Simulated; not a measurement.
# How long does r²SCAN take for Ga5Al4N9?

The system is a periodic cell of composition Ga5Al4N9. A relaxation of cell and atoms at the r²SCAN level (36 atoms, 8×8×1 k mesh) took 3.8 min, on 8 threads of an Arm Neoverse N1. Every run below took under five minutes.

Starting cell: 36 atoms, space group P6_3mc, edges of 3.150, 3.150 and 45.820 Å, angles of 90°, 90° and 120°, 10.94 Å³ per atom. Relaxations of cell and atoms, computed with an electronic-structure code. Settings: an 8×8×1 k mesh; no spin polarisation.

| Method | Basis | Relaxed volume (Å³/atom) | Gap (eV) | Wall time | Hardware |
| --- | --- | --- | --- | --- | --- |
| LDA | PAW, 420 eV | 10.68 | 2.50 | 3.2 min | 8 threads, AMD EPYC 7R43 (Zen 3) |
| r²SCAN | PAW, 500 eV | 10.94 | 2.77 | 3.8 min | 8 threads, Arm Neoverse N1 |

No ratio is drawn from the two times, since the runs differ in hardware and settings.

The r²SCAN run was launched with `dft run input.yaml --threads 8 --pin off --max-ram 20480MiB --backend cpu --events-out ev --progress --plain --runs-dir out`.

Each time is the wall time of a single run on a shared host, where other jobs can slow it. The times of the program are those of a development build of December 2026. Gaps are read on the k mesh, which can miss the band edges. The results hold for the settings shown, and need not be converged.
